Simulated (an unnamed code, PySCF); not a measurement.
# Timings for As2H4: PBE, CCSD(T) and more

As2H4 has 6 atoms, and is taken here with a charge of +1 and with spin multiplicity 2. A run at the CCSD(T)/def2-TZVPP level (152 basis functions) finished in 2.1 min in the unnamed code, on 4 threads of an Intel Xeon at 2.5 GHz, building on an earlier run.

Neighbour distances: As–As 2.48 Å, As–H 1.52 Å. Single points, computed with the unnamed code. Settings: cc-pVTZ (142 functions); unrestricted.

| Method | Energy (hartree) | Correlation energy (hartree) | Wall time | Hardware | Notes |
| --- | --- | --- | --- | --- | --- |
| PBE | −4473.20598 | – | 3.3 s | 1 × NVIDIA H100 + 2 threads, AMD EPYC 7R13 (Zen 3) |  |
| r²SCAN | −4473.86043 | – | 6.5 s | 1 × NVIDIA H100 + 2 threads, AMD EPYC 7R13 (Zen 3) |  |
| HF | −4470.48921 | – | 38 s | 1 thread, AMD EPYC 7R13 (Zen 3) |  |
| B3LYP | −4473.97213 | – | 4.9 s | 1 × NVIDIA H100 + 2 threads, AMD EPYC 7R13 (Zen 3) |  |
| PBE0 | −4473.33397 | – | 3.7 s | 1 × NVIDIA H100 + 2 threads, AMD EPYC 7R13 (Zen 3) |  |
| ωB97M-V | −4473.61232 | – | 11 s | 1 × NVIDIA H100 + 2 threads, AMD EPYC 7R13 (Zen 3) |  |
| B2PLYP | −4473.04772 | – | 17 s | 1 × NVIDIA H100 + 2 threads, AMD EPYC 7R13 (Zen 3) | 28 frozen orbitals |
| RPA@PBE | −4470.96380 | −0.54763 | 7.0 s | 1 × NVIDIA H100 + 2 threads, AMD EPYC 7R13 (Zen 3) | 28 frozen orbitals |

No ratio to PBE is drawn for the higher levels, because of searches for a lower state.

Another geometry was used too. Neighbour distances: As–As 2.45 Å, As–H 1.53 Å. Single points, computed with the unnamed code. Settings: unrestricted; no search from other starts; started from an earlier run. Each run used 4 threads of an Intel Xeon at 2.5 GHz.

| Method | Basis | Energy (hartree) | Correlation energy (hartree) | Wall time | Notes |
| --- | --- | --- | --- | --- | --- |
| PBE-D4 | def2-TZVP (120 functions) | −4473.14967 | – | 3.7 s |  |
| CCSD(T) | def2-TZVPP (152 functions) | −4470.98840 | −0.56254 | 2.1 min | 18 frozen orbitals |

No ratio is drawn from the two times, since the runs differ in settings.

Another geometry was used too. Neighbour distances: As–As 2.39 Å, As–H 1.51 Å. Single point, run with PySCF 2.14.0. Settings: aug-cc-pVDZ (108 functions); unrestricted; MP2 (18 frozen orbitals). Result: energy −4470.62027 hartree, correlation energy −0.25853 hartree.

The CCSD(T)/def2-TZVPP run was launched with `dft run in.yaml --threads 4 --pin off --events-out ev --progress --plain --max-ram 3916MiB`.

Times are wall-clock times, each measured once on a shared host, where other jobs can slow it. Other jobs may have used the GPU too. The unnamed code was a development build of December 2026, and later builds may differ in speed. Unless noted, its times include a search for a lower state from other starts. The results hold for the settings shown, and need not be converged.
